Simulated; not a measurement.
# B2HF: results and run times by method

B2HF has 4 atoms, and is taken here as neutral and with spin multiplicity 5, which need not be its ground state. A run at the CCSDT(Q)/cc-pVTZ level (104 basis functions) took 70 s, on one NVIDIA H100 GPU and 2 threads of an AMD EPYC 7R13 (Zen 3). Every run below took under five minutes.

Neighbour distances: B–F 1.33 Å, B–B 1.63 Å, B–H 1.21 Å. Single points, run with an electronic-structure code. Settings: unrestricted.

| Method | Basis | Energy (hartree) | Correlation energy (hartree) | Dipole (D) | Wall time | Hardware | Notes |
| --- | --- | --- | --- | --- | --- | --- | --- |
| BLYP | cc-pVTZ (104 functions) | −149.89055 | – | – | 6.5 s | 1 × NVIDIA H100 + 2 threads, AMD EPYC 7R13 (Zen 3) |  |
| PBE | cc-pVTZ (104 functions) | −149.74933 | – | – | 5.5 s | 1 × NVIDIA H100 + 2 threads, AMD EPYC 7R13 (Zen 3) |  |
| r²SCAN | def2-QZVPP (201 functions) | −149.87787 | – | – | 6.5 s | 1 thread, Arm Neoverse V2 |  |
| HF | cc-pVTZ (104 functions) | −149.22427 | – | – | 0.73 s | 1 thread, AMD EPYC 7R13 (Zen 3) |  |
| B3LYP | cc-pVTZ (104 functions) | −149.92350 | – | – | 5.5 s | 1 × NVIDIA H100 + 2 threads, AMD EPYC 7R13 (Zen 3) |  |
| PBE0 | def2-QZVPP (201 functions) | −149.77038 | – | – | 4.2 s | 1 thread, Arm Neoverse V2 |  |
| ωB97M-V | cc-pVTZ (104 functions) | −149.85708 | – | 2.02 | 8.0 s | 1 × NVIDIA H100 + 2 threads, AMD EPYC 7R13 (Zen 3) | also forces |
| B2PLYP | cc-pVTZ (104 functions) | −149.80619 | – | – | 10 s | 1 × NVIDIA H100 + 2 threads, AMD EPYC 7R13 (Zen 3) | 3 frozen orbitals |
| MP2 | cc-pVDZ (47 functions) | −149.45868 | −0.28547 | – | 1.4 s | 1 thread, Intel Xeon at 2.5 GHz | 3 frozen orbitals; no search from other starts |
| RPA@PBE | cc-pVTZ (104 functions) | −149.83873 | −0.65900 | – | 13 s | 1 × NVIDIA H100 + 2 threads, AMD EPYC 7R13 (Zen 3) | 3 frozen orbitals |
| CCSD(T) | def2-TZVPP (107 functions) | −149.63217 | −0.40100 | – | 11 s | 1 × NVIDIA H100 + 2 threads, AMD EPYC 7R13 (Zen 3) | 3 frozen orbitals |
| CCSD(T) | def2-QZVPP (201 functions) | −149.66921 | −0.43129 | – | 26 s | 4 threads, Arm Neoverse V2 | 3 frozen orbitals |
| CCSDT(Q) | cc-pVTZ (104 functions) | −149.62951 | −0.40524 | – | 70 s | 1 × NVIDIA H100 + 2 threads, AMD EPYC 7R13 (Zen 3) | 3 frozen orbitals |

No ratio to PBE/cc-pVTZ is drawn for the higher levels, because of different hardware or settings or searches for a lower state. A busy host probably lengthened the runs of PBE/cc-pVTZ and B3LYP/cc-pVTZ.

The CCSDT(Q)/cc-pVTZ run was launched with `dft run in.yaml --threads 2 --pin off --events-out ev --progress --plain --max-ram 24576MiB --backend cuda --devices 0, --max-vram 18GiB`.

Each time is the wall time of a single run on a shared host, where other jobs can slow it. Other jobs may have used the GPU too. The program was a development build of December 2026, and later builds may differ in speed. Unless noted, its times include a search for a lower state from other starts. Results belong to these settings; their convergence is not shown here.
